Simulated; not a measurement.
# What PBE and B3LYP cost for BH2OClF

BH2OClF has 6 atoms, and is taken here as neutral and with spin multiplicity 2. A geometry optimisation at the B3LYP-D4/def2-SVP level (70 basis functions) finished in 48 s, on 2 threads of an Arm Neoverse V1. Every run below took under five minutes.

Neighbour distances at the start: B–Cl 1.75 Å, B–F 1.32 Å, O–H 0.98 Å, B–H 1.20 Å. No bond of normal length joins BHClF and HO, which come within 2.21 Å. Geometry optimisation, run with an electronic-structure code. Settings: def2-SVP (70 functions); unrestricted. B3LYP-D4 took 48 s on 2 threads of an Arm Neoverse V1. Result: energy −661.10178 hartree, dipole 1.49 D.

Neighbour distances at the start: B–Cl 1.76 Å, B–F 1.33 Å, O–H 0.99 Å, B–H 1.20 Å. No bond of normal length joins BHClF and HO, which come within 2.43 Å. Geometry optimisation, run with an electronic-structure code. Settings: 6-31G* (68 functions); unrestricted. PBE-D4 took 87 s on 2 threads of an Intel Xeon 6975P-C (Granite Rapids). Result: energy −660.93715 hartree, dipole 1.74 D.

The B3LYP-D4/def2-SVP run was launched with `dft run input.yaml --threads 2 --pin off --max-ram 3072MiB --backend cpu --events-out ev --progress --plain --runs-dir out`.

Each time is the wall time of a single run on a shared host, where other jobs can slow it. The program was a development build of December 2026, and later builds may differ in speed. Unless noted, its times include a search for a lower state from other starts. The results hold for the settings shown, and need not be converged.
